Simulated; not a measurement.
# Sn2Te2: results and run times by method

Sn2Te2 has 4 atoms, and is taken here with a charge of −1 and with spin multiplicity 2. A run at the PBE0-D4/def2-TZVPD level (230 basis functions) finished in 56 s, on 4 threads of an Arm Neoverse V1. Every run below took under a minute.

Neighbour distances: Sn–Te 2.83 Å. Single points, computed with an electronic-structure code. Settings: def2-TZVPD (230 functions); unrestricted; no search from other starts; core potential. Each one ran with 4 threads of an Arm Neoverse V1.

| Method | Energy (hartree) | Wall time | Notes |
| --- | --- | --- | --- |
| PBE-D4 | −964.89043 | 7.0 s | started from an earlier run |
| r²SCAN-D4 | −965.26330 | 18 s | started from an earlier run |
| PBE0-D4 | −964.93119 | 56 s |  |

No ratio to PBE-D4 is drawn for r²SCAN-D4 or PBE0-D4, because of different settings or a start from an earlier run. The highest filled level lies above zero in at least one run, where the extra charge is then held only by the finite basis.

The PBE0-D4 run was launched with `dft run in.yaml --threads 4 --pin off --events-out ev --progress --plain --max-ram 4787MiB`.

Each time is the wall time of a single run on a host shared with other jobs, which makes it rough. The program was a development build of December 2026, and later builds may differ in speed. Results belong to these settings; their convergence is not shown here.
